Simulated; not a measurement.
What B97M-V and RPA@r²SCAN cost for Si2PH4TeCl

Si2PH4TeCl has 9 atoms, and is taken here with a charge of −1 and with spin multiplicity 2. A run at the RPA@r²SCAN/def2-SVPD level (166 basis functions) finished in 41 s, on 4 threads of an Arm Neoverse V2. Every run below took under five minutes.

Neighbour distances include: P–Te 2.54 Å, Si–Te 2.45 Å, Si–Cl 2.05 Å, Si–P 2.23 Å. Single point, computed with an electronic-structure code. Settings: def2-SVPD (166 functions); unrestricted; core potential. RPA@r²SCAN (24 frozen orbitals) took 41 s on 4 threads of an Arm Neoverse V2. Result: energy −1648.03046 hartree, correlation energy −1.00101 hartree.

Another geometry was used too. Neighbour distances include: P–Te 2.33 Å, Si–Te 2.25 Å, Si–Cl 1.89 Å, Si–P 2.05 Å. The geometry need not be a minimum. Single point with forces, run with an electronic-structure code. Settings: x2c-TZVPPall (284 functions); restricted open-shell; scalar-relativistic. B97M-V took 2.7 min on 4 threads of an Arm Neoverse V2. Result: energy −8178.78042 hartree.

The RPA@r²SCAN/def2-SVPD run was launched with:
    dft run in.yaml --threads 4 --pin off --events-out ev --progress --plain --max-ram 10444MiB

Times are wall-clock times, each measured once on a host shared with other jobs, which makes it rough. The program was a development build of December 2026, and later builds may differ in speed. Unless noted, its times include a search for a lower state from other starts. The results hold for the settings shown, and need not be converged.
